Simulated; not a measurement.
# Timings for Co2N4H8: PBE and PBE0

Co2N4H8 has 14 atoms, and is taken here with a charge of −1 and with spin multiplicity 6, which need not be its ground state. A run at the PBE0-D4/def2-TZVPD level (316 basis functions) needed 2.7 min, on 4 threads of an Arm Neoverse V1. Every run below took under five minutes.

Neighbour distances: Co–Co 2.25 Å, Co–N 1.82 to 2.03 Å, N–H 1.03 Å. Single points, computed with an electronic-structure code. Settings: def2-TZVPD (316 functions); unrestricted; no search from other starts. Each one ran with 4 threads of an Arm Neoverse V1.

| Method | Energy (hartree) | Wall time | Notes |
| --- | --- | --- | --- |
| PBE-D4 | −2988.90015 | 35 s | started from an earlier run |
| PBE0-D4 | −2988.87295 | 2.7 min |  |

No ratio is drawn from the two times, since the runs differ in settings. The highest filled level lies above zero in at least one run, where the extra charge is then held only by the finite basis.

The PBE0-D4 run was launched with `dft run in.yaml --threads 4 --pin off --events-out ev --progress --plain --max-ram 4787MiB`.

Times are wall-clock times, each measured once on a host shared with other jobs, which makes it rough. The times of the program are those of a development build of December 2026. Results belong to these settings; their convergence is not shown here.
